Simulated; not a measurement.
# Timings for CHClGa: PBE, CCSDT(Q) and more

CHClGa has 4 atoms, and is taken here with a charge of +1 and with spin multiplicity 5, which need not be its ground state. A run at the CCSDT(Q)/cc-pVDZ level (64 basis functions) needed 90 s, on 1 thread of an Arm Neoverse V2. Every run below took under five minutes.

Neighbour distances: Ga–Cl 2.18 Å, Ga–C 1.94 Å, C–H 1.09 Å. Single points, computed with an electronic-structure code. Settings: cc-pVDZ (64 functions). Each one ran with 1 thread of an Arm Neoverse V2.

| Method | Energy (hartree) | Correlation energy (hartree) | Wall time | Notes |
| --- | --- | --- | --- | --- |
| PBE | −2422.67603 | – | 8.5 s | unrestricted |
| revPBE | −2422.98049 | – | 7.5 s | unrestricted |
| r²SCAN | −2423.14916 | – | 22 s | unrestricted |
| HF | −2420.74786 | – | 4.4 s | unrestricted |
| HSE06 | −2422.74818 | – | 11 s | unrestricted |
| PBE0 | −2422.75818 | – | 7.5 s | unrestricted |
| ωB97M-V | −2423.06070 | – | 28 s | unrestricted |
| B2PLYP | −2422.60588 | – | 12 s | 20 frozen orbitals; unrestricted |
| MP2 | −2420.98881 | −0.25362 | 12 s | 15 frozen orbitals; restricted open-shell; also forces |
| RPA@PBE | −2421.14405 | −0.45540 | 13 s | 20 frozen orbitals; unrestricted |
| CCSD(T) | −2421.01554 | −0.26768 | 18 s | 20 frozen orbitals; unrestricted |
| BCCD(T) | −2421.01557 | −0.26770 | 18 s | 20 frozen orbitals; unrestricted |
| CCSDT(Q) | −2421.01733 | −0.26946 | 90 s | 20 frozen orbitals; unrestricted |

No ratio to PBE is drawn for the higher levels, because of different settings or searches for a lower state. CCSDT(Q) lies 1.79 millihartree below CCSD(T).

The CCSDT(Q) run was launched with `dft run in.yaml --threads 1 --pin off --events-out ev --progress --plain --max-ram 2393MiB`.

Times are wall-clock times, each measured once on a shared host, where other jobs can slow it. The program was a development build of December 2026, and later builds may differ in speed. Unless noted, its times include a search for a lower state from other starts. The results hold for the settings shown, and need not be converged.
